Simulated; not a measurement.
# Timings for Ba4Te5: PBE, PBE0 and more

Ba4Te5 has 9 atoms, and is taken here with a charge of −1 and with spin multiplicity 2. A run at the PBE0-D4/def2-SVP level (250 basis functions) finished in 47 s, on 4 threads of an Arm Neoverse V1, building on an earlier run. Every run below took under five minutes.

Neighbour distances: Ba–Ba 4.06 to 4.84 Å, Ba–Te 3.23 to 3.58 Å. Single points, computed with an electronic-structure code. Settings: def2-SVP (250 functions); unrestricted; no search from other starts; core potential; started from an earlier run. Each one ran with 4 threads of an Arm Neoverse V1.

| Method | Energy (hartree) | Wall time | Notes |
| --- | --- | --- | --- |
| PBE-D4 | −1442.67244 | 33 s | also forces |
| r²SCAN-D4 | −1443.20757 | 67 s |  |
| PBE0-D4 | −1442.69217 | 47 s |  |

No ratio to PBE-D4 is drawn for r²SCAN-D4 or PBE0-D4, since the runs differ in settings.

The PBE0-D4 run was launched with `dft run in.yaml --threads 4 --pin off --events-out ev --progress --plain --max-ram 6963MiB`.

Each time is the wall time of a single run on a shared host, where other jobs can slow it. The times of the program are those of a development build of December 2026. The results hold for the settings shown, and need not be converged.
